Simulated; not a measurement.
# C4H5F3O at 3 levels of theory: results, times and hardware

C4H5F3O (SMILES C=C(OC)C(F)(F)F) has 13 atoms, and is taken here as neutral and with spin multiplicity 1. A run at the CCSD(T)/def2-SVP level (137 basis functions) took 20 s, on 2 threads of an Intel Xeon 6975P-C (Granite Rapids). Every run below took under a minute.

Neighbour distances: C–F 1.34 Å, C–O 1.35 to 1.41 Å, C–C 1.34 to 1.52 Å, C–H 1.09 to 1.10 Å. Single points, run with an electronic-structure code. Each one ran with 2 threads of an Intel Xeon 6975P-C (Granite Rapids).

| Method | Basis | Energy (hartree) | Correlation energy (hartree) | Wall time | Notes |
| --- | --- | --- | --- | --- | --- |
| MP2 | def2-TZVPP (318 functions) | −529.38690 | −1.62541 | 8.4 s | 8 frozen orbitals |
| CCSD(T) | def2-SVP (137 functions) | −528.46815 | −1.34500 | 20 s | 8 frozen orbitals |

No cost ratio is given, since the runs differ in settings.

Another geometry was used too. Neighbour distances: C–F 1.34 to 1.35 Å, C–O 1.35 to 1.42 Å, C–C 1.33 to 1.52 Å, C–H 1.07 to 1.09 Å. Single point, computed with an electronic-structure code. Settings: def2-SVP (137 functions); no search from other starts. r²SCAN-D4 took 1.4 s on 2 threads of an Intel Xeon 6975P-C (Granite Rapids). Result: energy −529.50098 hartree, HOMO–LUMO gap 5.15 eV.

The CCSD(T)/def2-SVP run was launched with `dft run input.yaml --threads 2 --pin off --max-ram 5220MiB --events-out events.jsonl --progress --plain --runs-dir runs`.

Each time is the wall time of a single run on a shared host, where other jobs can slow it. The program was a development build of December 2026, and later builds may differ in speed. Unless noted, its times include a search for a lower state from other starts. Results belong to these settings; their convergence is not shown here.
